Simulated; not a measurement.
# What PBE and CCSDTQ cost for AlAsH2

AlAsH2 has 4 atoms, and is taken here as neutral and with spin multiplicity 3, which need not be its ground state. A run at the CCSDTQ/cc-pVDZ level (55 basis functions) needed 30 s, on one NVIDIA H100 GPU and 2 threads of an AMD EPYC 7R13 (Zen 3). Every run below took under a minute.

Neighbour distances: Al–As 2.47 Å, As–H 1.53 Å, Al–H 1.61 Å. Single points, run with an electronic-structure code.

| Method | Basis | Energy (hartree) | Correlation energy (hartree) | Dipole (D) | Wall time | Hardware | Notes |
| --- | --- | --- | --- | --- | --- | --- | --- |
| PBE | cc-pVTZ (105 functions) | −2479.01531 | – | – | 8.0 s | 1 × NVIDIA H100 + 2 threads, AMD EPYC 7R13 (Zen 3) | unrestricted |
| B97M-V | cc-pVTZ (105 functions) | −2479.02049 | – | – | 9.5 s | 1 × NVIDIA H100 + 2 threads, AMD EPYC 7R13 (Zen 3) | unrestricted |
| r²SCAN | cc-pVTZ (105 functions) | −2479.45677 | – | 0.72 | 7.0 s | 1 × NVIDIA H100 + 2 threads, AMD EPYC 7R13 (Zen 3) | unrestricted; also forces |
| HF | cc-pVTZ (105 functions) | −2477.30125 | – | – | 2.4 s | 1 thread, AMD EPYC 7R13 (Zen 3) | unrestricted |
| B3LYP | cc-pVTZ (105 functions) | −2479.55948 | – | – | 6.0 s | 1 × NVIDIA H100 + 2 threads, AMD EPYC 7R13 (Zen 3) | unrestricted |
| PBE0 | cc-pVTZ (105 functions) | −2479.10627 | – | 0.70 | 6.5 s | 1 × NVIDIA H100 + 2 threads, AMD EPYC 7R13 (Zen 3) | unrestricted; also forces |
| ωB97M-V | cc-pVTZ (105 functions) | −2479.34103 | – | 0.91 | 6.0 s | 1 × NVIDIA H100 + 2 threads, AMD EPYC 7R13 (Zen 3) | unrestricted; also forces |
| B2PLYP | cc-pVTZ (105 functions) | −2478.95936 | – | – | 6.5 s | 1 × NVIDIA H100 + 2 threads, AMD EPYC 7R13 (Zen 3) | 19 frozen orbitals; unrestricted |
| RPA@PBE | cc-pVTZ (105 functions) | −2477.63864 | −0.37024 | – | 6.5 s | 1 × NVIDIA H100 + 2 threads, AMD EPYC 7R13 (Zen 3) | 19 frozen orbitals; unrestricted |
| CCSD(T) | cc-pVTZ (105 functions) | −2477.51478 | −0.21351 | – | 20 s | 1 × NVIDIA H100 + 2 threads, AMD EPYC 7R13 (Zen 3) | 19 frozen orbitals; unrestricted; also forces |
| CCSDT(Q) | cc-pVTZ (105 functions) | −2477.51657 | −0.21530 | – | 27 s | 1 × NVIDIA H100 + 2 threads, AMD EPYC 7R13 (Zen 3) | 19 frozen orbitals; unrestricted |
| CCSDTQ | cc-pVDZ (55 functions) | −2477.39350 | −0.17968 | – | 30 s | 1 × NVIDIA H100 + 2 threads, AMD EPYC 7R13 (Zen 3) | 19 frozen orbitals; restricted open-shell |

No ratio to PBE/cc-pVTZ is drawn for the higher levels, because of different settings or searches for a lower state. CCSDT(Q)/cc-pVTZ lies 1.79 millihartree below CCSD(T)/cc-pVTZ.

The CCSDTQ/cc-pVDZ run was launched with `dft run in.yaml --threads 2 --pin off --events-out ev --progress --plain --max-ram 24576MiB --backend cuda --devices 0, --max-vram 18GiB`.

Each time is the wall time of a single run on a shared host, where other jobs can slow it. Other jobs may have used the GPU too. The times of the program are those of a development build of December 2026. Unless noted, its times include a search for a lower state from other starts. The results hold for the settings shown, and need not be converged.
